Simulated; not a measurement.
# What PBE and r²SCAN cost for CdSn23O48

The system is a supercell of composition CdSn23O48 with a charge of −2 per cell. A run at the r²SCAN level (72 atoms, 2×2×2 k mesh) needed 27 s, on 8 threads of an Intel Xeon Platinum 8488C (Sapphire Rapids). Every run below took under five minutes.

Cell: 72 atoms, edges of 9.475, 9.475 and 9.559 Å, angles of 90°, 11.92 Å³ per atom. Single points with populations and field gradients, computed with an electronic-structure code. Settings: plane waves to 420 eV with PAW; a 2×2×2 k mesh; no spin polarisation.

| Method | Gap (eV) | Wall time | Hardware |
| --- | --- | --- | --- |
| LDA | none | 68 s | 8 threads, Arm Neoverse V2 |
| PBE | none | 33 s | 8 threads, Intel Xeon Platinum 8488C (Sapphire Rapids) |

No cost ratio is given, since the runs differ in hardware.

Cell: 72 atoms, edges of 9.475, 9.475 and 9.559 Å, angles of 90°, 11.92 Å³ per atom. Its atoms' positions may differ from those above. Single point with field gradients, run with an electronic-structure code. Settings: plane waves to 500 eV with PAW; a 2×2×2 k mesh; no spin polarisation. r²SCAN took 27 s on 8 threads of an Intel Xeon Platinum 8488C (Sapphire Rapids). Result: gap 1.53 eV.

The r²SCAN run was launched with `dft run input.yaml --threads 8 --pin off --max-ram 16384MiB --backend cpu --events-out ev --progress --plain --runs-dir out`.

Times are wall-clock times, each measured once on a shared host, where other jobs can slow it. The program was a development build of December 2026, and later builds may differ in speed. Gaps lie between the cell's highest filled and lowest empty level on the k mesh. The results hold for the settings shown, and need not be converged.
